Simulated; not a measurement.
# How long does CCSD(T) take for B5N5?

B5N5 has 10 atoms, and is taken here as neutral and with spin multiplicity 1. A run at the CCSD(T)/def2-SVP level (140 basis functions) needed 32 s, on 4 threads of an Arm Neoverse V2, building on an earlier run. Every run below took under a minute.

Neighbour distances: B–N 1.28 to 1.52 Å, B–B 2.03 to 2.10 Å. Single points, computed with an electronic-structure code. Settings: no search from other starts; started from an earlier run. Hardware for each run: 4 threads of an Arm Neoverse V2.
- PBE-D4 (def2-TZVP, 310 functions; also forces): 4.7 s; energy −397.74590 hartree, HOMO–LUMO gap 2.21 eV, dipole 4.83 D
- r²SCAN-D4 (def2-TZVP, 310 functions): 8.5 s; energy −398.01007 hartree, HOMO–LUMO gap 2.59 eV
- PBE0-D4 (def2-TZVP, 310 functions): 8.0 s; energy −397.75282 hartree, HOMO–LUMO gap 4.25 eV
- r²SCANh-D4 (def2-TZVP, 310 functions): 11 s; energy −397.98642 hartree, HOMO–LUMO gap 3.35 eV
- B2PLYP (def2-TZVP, 310 functions; 10 frozen orbitals): 13 s; energy −397.91635 hartree
- CCSD(T) (def2-SVP, 140 functions; 10 frozen orbitals): 32 s; energy −396.68041 hartree, correlation energy −1.24985 hartree

No ratio to PBE-D4/def2-TZVP is drawn for the higher levels, since the runs differ in settings.

The CCSD(T)/def2-SVP run was launched with `dft run in.yaml --threads 4 --pin off --events-out ev --progress --plain --max-ram 4787MiB`.

Times are wall-clock times, each measured once on a shared host, where other jobs can slow it. The program was a development build of December 2026, and later builds may differ in speed. Results belong to these settings; their convergence is not shown here.
